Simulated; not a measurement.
# What r²SCAN and CCSD(T) cost for SiNH2O

SiNH2O (SMILES N[Si]=O) has 5 atoms, and is taken here as neutral and with spin multiplicity 2. A run at the CCSD(T)/def2-TZVP level (111 basis functions) took 32 s, on 1 thread of an Arm Neoverse V1. Every run below took under a minute.

Neighbour distances: Si–O 1.55 Å, Si–N 1.70 Å, N–H 1.01 to 1.02 Å. Single points, computed with an electronic-structure code. Settings: unrestricted. Hardware for each run: 1 thread of an Arm Neoverse V1.

| Method | Basis | Energy (hartree) | Correlation energy (hartree) | Dipole (D) | Wall time | Notes |
| --- | --- | --- | --- | --- | --- | --- |
| PBE0 | def2-TZVPD (138 functions) | −420.47500 | – | 4.73 | 5.7 s | also forces |
| CCSD(T) | def2-TZVP (111 functions) | −420.05227 | −0.57363 | – | 32 s | 7 frozen orbitals |

No cost ratio is given, since the runs differ in settings.

Another geometry was used too. Neighbour distances: Si–O 1.51 Å, Si–N 1.70 Å, N–H 1.01 Å. Single point, computed with an electronic-structure code. Settings: def2-SVP (56 functions); unrestricted; no search from other starts. r²SCAN-D4 took 2.1 s on 1 thread of an Arm Neoverse V1. Result: energy −420.37506 hartree.

The CCSD(T)/def2-TZVP run was launched with `dft run input.yaml --threads 1 --pin off --max-ram 2610MiB --events-out events.jsonl --progress --plain --runs-dir runs`.

Times are wall-clock times, each measured once on a host shared with other jobs, which makes it rough. The program was a development build of December 2026, and later builds may differ in speed. Unless noted, its times include a search for a lower state from other starts. The results hold for the settings shown, and need not be converged.
